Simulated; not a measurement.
In3Al5P8: results and run times by method

The system is a periodic cell of composition In3Al5P8. A run at the HSE06 level (64 atoms, 1×1×1 shifted k mesh) finished in 34 s, on one NVIDIA H100 GPU and 4 threads of an AMD EPYC 7R13 (Zen 3). Every run below took under a minute.

Cell: 64 atoms, space group P1, edges of 11.236 Å, angles of 90°, 22.17 Å³ per atom. Single point with forces, populations, fields on a grid and analysis of states, run with an electronic-structure code. Settings: plane waves to 420 eV with PAW; a 1×1×1 shifted k mesh; no spin polarisation; symmetry off. HSE06 took 34 s on one NVIDIA H100 GPU and 4 threads of an AMD EPYC 7R13 (Zen 3). Result: gap 2.75 eV, largest force 0.045 eV/Å.

Starting cell: 64 atoms, space group P1, edges of 11.250 Å, angles of 90°, 22.25 Å³ per atom. Relaxation of the atoms and part of the cell, computed with an electronic-structure code. Further output: populations. Settings: plane waves to 420 eV with PAW; a 1×1×1 shifted k mesh; no spin polarisation; symmetry off. PBEsol took 14 s on one NVIDIA H100 GPU and 4 threads of an AMD EPYC 7R13 (Zen 3). Result: relaxed volume 22.17 Å³/atom, gap 1.92 eV.

The HSE06 run was launched with:
    dft run in.yaml --threads 4 --pin off --max-ram 42750MiB --runs-dir r --events-out ev --progress --plain --backend cuda --devices 0, --max-vram 37GiB

Each time is the wall time of a single run on a shared host, where other jobs can slow it. Other jobs may have used the GPU too. The program was a development build of December 2026, and later builds may differ in speed. Gaps are read on the k mesh, which can miss the band edges. The results hold for the settings shown, and need not be converged.
